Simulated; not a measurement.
# CHAgOS: results and run times by method

CHAgOS has 5 atoms, and is taken here as neutral and with spin multiplicity 1. A run at the r²SCAN-D4/def2-SVP level (82 basis functions) finished in 3.9 s, on 1 thread of an Arm Neoverse V1.

Neighbour distances: S–O 1.71 Å, C–S 1.71 Å, C–O 1.37 Å, C–H 1.08 Å. No bond of normal length joins CHOS and Ag, which come within 26.72 Å. Single points, run with an electronic-structure code. Hardware for each run: 1 thread of an Arm Neoverse V1.
- r²SCAN-D4 (def2-SVP, 82 functions; no search from other starts; core potential): 3.9 s; energy −658.61893 hartree
- HF (STO-3G, 47 functions): 2.4 s; energy −5651.09008 hartree

No ratio is drawn from the two times, since the runs differ in settings.

The r²SCAN-D4/def2-SVP run was launched with `dft run input.yaml --threads 1 --pin off --max-ram 2610MiB --events-out events.jsonl --progress --plain --runs-dir runs`.

Each time is the wall time of a single run on a shared host, where other jobs can slow it. The program was a development build of December 2026, and later builds may differ in speed. Unless noted, its times include a search for a lower state from other starts. The results hold for the settings shown, and need not be converged.
